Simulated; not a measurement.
# The cost of calculations on CH5Cl2GeN

CH5Cl2GeN has 10 atoms, and is taken here with a charge of +1 and with spin multiplicity 2. A run at the ωB97X/ANO-RCC-VTZP level (241 basis functions) took 6.4 min, on 4 threads of an Arm Neoverse N1. Every run below took under ten minutes.

Neighbour distances include: Ge–Cl 2.14 to 2.16 Å, Ge–N 1.81 Å, C–N 1.45 Å, Ge–H 1.53 Å. Single points, run with an electronic-structure code. Settings: unrestricted. Each run used 4 threads of an Arm Neoverse N1.
- PBE0-D4 (6-31G, 81 functions; also forces): 6.0 s; energy −3091.88356 hartree
- ωB97X (ANO-RCC-VTZP, 241 functions): 6.4 min; energy −3117.84588 hartree

No cost ratio is given, since the runs differ in settings.

The ωB97X/ANO-RCC-VTZP run was launched with `dft run in.yaml --threads 4 --pin off --events-out ev --progress --plain --max-ram 10444MiB`.

Times are wall-clock times, each measured once on a host shared with other jobs, which makes it rough. The program was a development build of December 2026, and later builds may differ in speed. Unless noted, its times include a search for a lower state from other starts. The results hold for the settings shown, and need not be converged.
